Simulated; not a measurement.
# The cost of calculations on N2H3O

N2H3O (SMILES N#N.[OH3+]) has 6 atoms, and is taken here with a charge of +1 and with spin multiplicity 1. A run at the CCSD(T)/def2-TZVPPD level (165 basis functions) took 9.0 s, on 2 threads of an Arm Neoverse V2.

Neighbour distances: N–N 1.09 Å, O–H 0.97 to 1.02 Å. No bond of normal length joins H3O and N2, which come within 1.64 Å. Single points, run with an electronic-structure code. Each one ran with 2 threads of an Arm Neoverse V2.

| Method | Basis | Energy (hartree) | Correlation energy (hartree) | HOMO–LUMO gap (eV) | Wall time | Notes |
| --- | --- | --- | --- | --- | --- | --- |
| BLYP-D4 | def2-TZVPPD (165 functions) | −186.30483 | – | – | 1.3 s |  |
| PBE-D4 | def2-TZVPPD (165 functions) | −186.12957 | – | – | 1.1 s |  |
| B97M-V | def2-TZVPPD (165 functions) | −186.28613 | – | – | 4.1 s |  |
| r²SCAN-D4 | def2-TZVPPD (165 functions) | −186.23184 | – | – | 2.2 s |  |
| B3LYP-D4 | def2-TZVPPD (165 functions) | −186.33574 | – | – | 1.6 s |  |
| HSE06-D4 | def2-TZVPPD (165 functions) | −186.11667 | – | – | 1.6 s |  |
| PBE0-D4 | def2-TZVPPD (165 functions) | −186.12537 | – | 11.72 | 1.4 s |  |
| B2PLYP | def2-TZVPPD (165 functions) | −186.21009 | – | – | 2.8 s | 3 frozen orbitals |
| MP2 | def2-QZVPPD (291 functions) | −186.02990 | −0.67866 | – | 7.5 s | 3 frozen orbitals |
| CCSD(T) | def2-TZVPPD (165 functions) | −186.01094 | −0.66726 | – | 9.0 s | 3 frozen orbitals |

On like hardware and at like settings, PBE0-D4/def2-TZVPPD took about 1.3 times as long as PBE-D4/def2-TZVPPD, B2PLYP/def2-TZVPPD about 2.6 times and CCSD(T)/def2-TZVPPD about 8.2 times. No ratio to PBE-D4/def2-TZVPPD is drawn for MP2/def2-QZVPPD, since the runs differ in settings.

The CCSD(T)/def2-TZVPPD run was launched with `dft run in.yaml --threads 2 --pin off --events-out ev --progress --plain --max-ram 5222MiB`.

Times are wall-clock times, each measured once on a shared host, where other jobs can slow it. The times of the program are those of a development build of December 2026. Unless noted, its times include a search for a lower state from other starts. Results belong to these settings; their convergence is not shown here.
